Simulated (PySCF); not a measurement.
# Timings for C6H16N: ωB97X-D and PBE0

C6H16N (SMILES CCCC[NH+](C)C) has 23 atoms, and is taken here with a charge of +1 and with spin multiplicity 1. An NMR calculation at the PBE0/pcSseg-1 level (199 basis functions) took 31 s in PySCF, on 1 thread of an Arm Neoverse V2.

Neighbour distances: C–N 1.47 to 1.49 Å, C–C 1.52 to 1.53 Å, N–H 1.03 Å, C–H 1.09 to 1.10 Å. NMR calculations with field gradients, computed with PySCF 2.14.0 (with in-house routines). Settings: pcSseg-1 (199 functions); density fitting.

| Method | Mean C shielding (ppm) | Mean H shielding (ppm) | HOMO–LUMO gap (eV) | Wall time | Hardware | Notes |
| --- | --- | --- | --- | --- | --- | --- |
| PBE0 | 150.1 | 29.19 | 9.44 | 31 s | 1 thread, Arm Neoverse V2 |  |
| ωB97X-D | 150.1 | 29.32 | 13.22 | 48 s | 1 thread, Arm Neoverse V1 | also fields on a grid |

No ratio is drawn from the two times, since the runs differ in hardware and settings.

Times are wall-clock times, each measured once on a host shared with other jobs, which makes it rough. The results hold for the settings shown, and need not be converged.
